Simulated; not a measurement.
# The cost of calculations on BSnSiCl

BSnSiCl has 4 atoms, and is taken here as neutral and with spin multiplicity 1. A run at the r²SCAN-D4/def2-SVP level (76 basis functions) needed 1.3 s, on 1 thread of an Intel Xeon 6975P-C (Granite Rapids).

Neighbour distances: Sn–Cl 2.53 Å, B–Sn 2.12 Å, B–Si 1.87 Å. Single points, run with an electronic-structure code. Each one ran with 1 thread of an Intel Xeon 6975P-C (Granite Rapids).

| Method | Basis | Energy (hartree) | HOMO–LUMO gap (eV) | Wall time | Notes |
| --- | --- | --- | --- | --- | --- |
| r²SCAN-D4 | def2-SVP (76 functions) | −988.50599 | 1.34 | 1.3 s | no search from other starts; core potential |
| HF | STO-3G (50 functions) | −6727.71249 | – | 0.95 s |  |

No cost ratio is given, since the runs differ in settings.

The r²SCAN-D4/def2-SVP run was launched with `dft run input.yaml --threads 1 --pin off --max-ram 2610MiB --events-out events.jsonl --progress --plain --runs-dir runs`.

Each time is the wall time of a single run on a shared host, where other jobs can slow it. The times of the program are those of a development build of December 2026. Unless noted, its times include a search for a lower state from other starts. The results hold for the settings shown, and need not be converged.
